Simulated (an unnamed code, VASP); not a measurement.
# What r²SCAN cost for LiAu3O2

The system is a crystal of composition LiAu3O2. A relaxation of cell and atoms at the r²SCAN+rVV10 level (6 atoms, 6×6×6 k mesh) needed 37 s in the unnamed code, on 2 threads of an AMD EPYC 9R45 (Zen 5).

Starting cell: 6 atoms, space group Imm2, edges of 4.741 Å, angles of 104.6°, 112.1° and 111.8°, 13.60 Å³ per atom. Relaxation of cell and atoms, computed with the unnamed code. Settings: plane waves to 500 eV with PAW; a 6×6×6 k mesh; no spin polarisation. r²SCAN+rVV10 took 37 s on 2 threads of an AMD EPYC 9R45 (Zen 5). Result: relaxed volume 13.74 Å³/atom, no gap.

The cell is the same as at the start above. Single point with forces and stress, computed with VASP 6.6.1. Settings: plane waves to 750 eV with PAW (Au, Li_sv, O); a 6×6×6 k mesh; no spin polarisation. PBEsol result: no gap, pressure −0.1 GPa, largest force 0.032 eV/Å.

The r²SCAN+rVV10 run was launched with `dft run input.yaml --threads 2 --pin off --max-ram 2211MiB --backend cpu --events-out ev --progress --plain --runs-dir out`.

Times are wall-clock times, each measured once on a shared host, where other jobs can slow it. The unnamed code was a development build of December 2026, and later builds may differ in speed. Results belong to these settings; their convergence is not shown here.
